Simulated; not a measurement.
# C5H10Si2: results and run times by method

C5H10Si2 (SMILES CC1=C([SiH3])[SiH2]C=C1) has 17 atoms, and is taken here as neutral and with spin multiplicity 1. A run at the CCSD(T)/def2-SVP level (156 basis functions) finished in 84 s, on 2 threads of an Intel Xeon at 2.5 GHz (Skylake/Cascade Lake).

Neighbour distances: Si–C 1.86 to 1.89 Å, C–C 1.35 to 1.50 Å, Si–H 1.49 Å, C–H 1.09 to 1.10 Å. Single points, run with an electronic-structure code. Each one ran with 2 threads of an Intel Xeon at 2.5 GHz (Skylake/Cascade Lake).
- MP2 (def2-TZVPP, 379 functions; 15 frozen orbitals): 46 s; energy −774.14263 hartree, correlation energy −1.05381 hartree
- CCSD(T) (def2-SVP, 156 functions; 15 frozen orbitals): 84 s; energy −773.65109 hartree, correlation energy −0.97805 hartree

No ratio is drawn from the two times, since the runs differ in settings.

Another geometry was used too. Neighbour distances: Si–C 1.87 to 1.90 Å, C–C 1.34 to 1.49 Å, Si–H 1.46 to 1.47 Å, C–H 1.08 to 1.09 Å. Single point, computed with an electronic-structure code. Settings: def2-SVP (156 functions); no search from other starts. r²SCAN-D4 took 6.3 s on 2 threads of an Intel Xeon at 2.5 GHz (Skylake/Cascade Lake). Result: energy −774.99946 hartree, HOMO–LUMO gap 3.54 eV.

The CCSD(T)/def2-SVP run was launched with `dft run input.yaml --threads 2 --pin off --max-ram 5220MiB --events-out events.jsonl --progress --plain --runs-dir runs`.

Each time is the wall time of a single run on a host shared with other jobs, which makes it rough. The program was a development build of December 2026, and later builds may differ in speed. Unless noted, its times include a search for a lower state from other starts. Results belong to these settings; their convergence is not shown here.
